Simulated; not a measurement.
# The cost of calculations on Ni3

Ni3 has 3 atoms, and is taken here with a charge of +1 and with spin multiplicity 6, which need not be its ground state. A run at the PBE0-D4/def2-TZVP level (135 basis functions) finished in 21 s, on 4 threads of an Arm Neoverse V2, building on an earlier run. Every run below took under five minutes.

Neighbour distances: Ni–Ni 2.30 to 2.49 Å. Single points, run with an electronic-structure code. Settings: unrestricted; no search from other starts. Hardware for each run: 4 threads of an Arm Neoverse V2.

| Method | Basis | Energy (hartree) | Wall time | Notes |
| --- | --- | --- | --- | --- |
| LDA | def2-TZVP (135 functions) | −4516.74001 | 9.5 s | started from an earlier run |
| PBE-D4 | def2-TZVP (135 functions) | −4524.00861 | 26 s | started from an earlier run |
| B97M-V | def2-TZVP (135 functions) | −4523.74862 | 49 s | started from an earlier run |
| r²SCAN-D4 | def2-TZVP (135 functions) | −4524.66917 | 25 s | started from an earlier run |
| HF | STO-3G (54 functions) | −4470.53963 | 1.8 s |  |
| PBE0-D4 | def2-TZVP (135 functions) | −4523.98031 | 21 s | started from an earlier run |
| r²SCAN0-D4 | def2-TZVP (135 functions) | −4524.50616 | 62 s | started from an earlier run |
| ωB97X-V | def2-TZVP (135 functions) | −4524.19278 | 99 s | started from an earlier run |

No ratio to PBE-D4/def2-TZVP is drawn for the higher levels, because of a start from an earlier run. ⟨S²⟩ of the unrestricted determinant reaches 12.33, against 8.75 for a pure spin state.

The PBE0-D4/def2-TZVP run was launched with `dft run in.yaml --threads 4 --pin off --events-out ev --progress --plain --max-ram 3916MiB`.

Times are wall-clock times, each measured once on a host shared with other jobs, which makes it rough. The program was a development build of December 2026, and later builds may differ in speed. Results belong to these settings; their convergence is not shown here.
